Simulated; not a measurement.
# The cost of calculations on YGa3O6

The system is a crystal of composition YGa3O6. A run at the HSE06 level (10 atoms, 4×4×4 k mesh) took 4.1 min, on 4 threads of an Arm Neoverse N1.

Cell: 10 atoms, space group R3, edges of 5.459 Å, angles of 56.7°, 10.63 Å³ per atom. Single points with forces, stress and bands on a path, computed with an electronic-structure code. Settings: no spin polarisation. Each one ran with 4 threads of an Arm Neoverse N1.

| Method | Basis | k mesh | Gap (eV) | Pressure (GPa) | Largest force (eV/Å) | Wall time | Notes |
| --- | --- | --- | --- | --- | --- | --- | --- |
| PBE | PAW, 420 eV | 6×6×6 | 3.03 | 7.2 | 0.211 | 21 s |  |
| r²SCAN | PAW, 500 eV | 6×6×6 | 3.69 | 0.0 | 0.004 | 37 s | also fields on a grid |
| HSE06 | PAW, 420 eV | 4×4×4 | 4.77 | −0.6 | 0.123 | 4.1 min |  |
| PBE0 | PAW, 420 eV | 4×4×4 | 5.49 | −0.6 | 0.121 | 3.9 min |  |

No ratio to PBE is drawn for r²SCAN, HSE06 or PBE0, since the runs differ in settings.

Starting cell: 10 atoms, space group R3, edges of 5.544 Å, angles of 56.5°, 11.08 Å³ per atom. Relaxations of cell and atoms, computed with an electronic-structure code. Further output: fields on a grid. Settings: a 6×6×6 k mesh; no spin polarisation. Each one ran with 4 threads of an Arm Neoverse N1.

| Method | Basis | Relaxed volume (Å³/atom) | Gap (eV) | Wall time |
| --- | --- | --- | --- | --- |
| PBEsol | PAW, 420 eV | 10.65 | 2.92 | 2.1 min |
| r²SCAN | PAW, 500 eV | 10.63 | 3.69 | 2.7 min |

No ratio is drawn from the two times, since the runs differ in settings.

The HSE06 run was launched with `dft run input.yaml --threads 4 --pin off --max-ram 6451MiB --backend cpu --events-out ev --progress --plain --runs-dir out`.

Times are wall-clock times, each measured once on a host shared with other jobs, which makes it rough. The times of the program are those of a development build of December 2026. Gaps are read on the k mesh, which can miss the band edges. Results belong to these settings; their convergence is not shown here.
